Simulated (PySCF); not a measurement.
# How long does B3LYP take for C3H4F2Si?

C3H4F2Si (SMILES FC(F)C#C[SiH3]) has 10 atoms, and is taken here as neutral and with spin multiplicity 1. An NMR calculation at the B3LYP/pcSseg-2 level (279 basis functions) finished in 33 s in PySCF, on 1 thread of an Arm Neoverse V1. Every run below took under a minute.

Neighbour distances include: Si–C 1.84 Å, C–F 1.35 Å, C–C 1.22 to 1.47 Å, Si–H 1.49 Å. NMR calculations, computed with PySCF 2.14.0 (with in-house routines). Settings: pcSseg-2 (279 functions); density fitting. Hardware for each run: 1 thread of an Arm Neoverse V1.
- B97-D: 40 s; mean C shielding 78.8 ppm, mean H shielding 26.63 ppm, HOMO–LUMO gap 5.72 eV
- PBE: 40 s; mean C shielding 75.0 ppm, mean H shielding 26.32 ppm, HOMO–LUMO gap 5.65 eV
- B3LYP: 33 s; mean C shielding 75.9 ppm, mean H shielding 26.69 ppm, HOMO–LUMO gap 7.39 eV
- PBE0: 33 s; mean C shielding 80.2 ppm, mean H shielding 26.53 ppm, HOMO–LUMO gap 7.82 eV
- mPW1PW91: 33 s; mean C shielding 79.7 ppm, mean H shielding 26.60 ppm, HOMO–LUMO gap 7.84 eV

On like hardware and at like settings, PBE0 took about 0.83 times as long as B97-D. A ratio under one can come from fewer iterations or a quieter host.

Times are wall-clock times, each measured once on a host shared with other jobs, which makes it rough. Results belong to these settings; their convergence is not shown here.
